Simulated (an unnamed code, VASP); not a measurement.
# The cost of calculations on Ru8Ga6Al8As6

The system is an interface cell of composition Ru8Ga6Al8As6. A relaxation of the atoms at the r²SCAN+rVV10 level (28 atoms, 7×5×1 k mesh) needed 2.5 min in the unnamed code, on one NVIDIA H100 GPU and 2 threads of an AMD EPYC 7R13 (Zen 3).

Starting cell: 28 atoms, edges of 3.992, 5.645 and 31.255 Å, angles of 90°. Relaxation of the atoms, run with the unnamed code. Settings: plane waves to 500 eV with PAW (an earlier set); a 7×5×1 k mesh; no spin polarisation. r²SCAN+rVV10 took 2.5 min on one NVIDIA H100 GPU and 2 threads of an AMD EPYC 7R13 (Zen 3). Result: no gap.

Another structure of this composition: 28 atoms, edges of 4.014, 5.676 and 31.304 Å, angles of 90°. Single point with forces, stress and fields on a grid, run with VASP 6.6.1. Settings: plane waves to 400 eV with PAW (Al, As, Ga_d, Ru_pv); an 8×6×1 k mesh; no spin polarisation; PBE-D3(BJ) with 1 MPI rank on an Intel Xeon (Emerald Rapids). Result: no gap, largest force 0.032 eV/Å.

Each time is the wall time of a single run on a shared host, where other jobs can slow it. Other jobs may have used the GPU too. The unnamed code was a development build of December 2026, and later builds may differ in speed. Results belong to these settings; their convergence is not shown here.
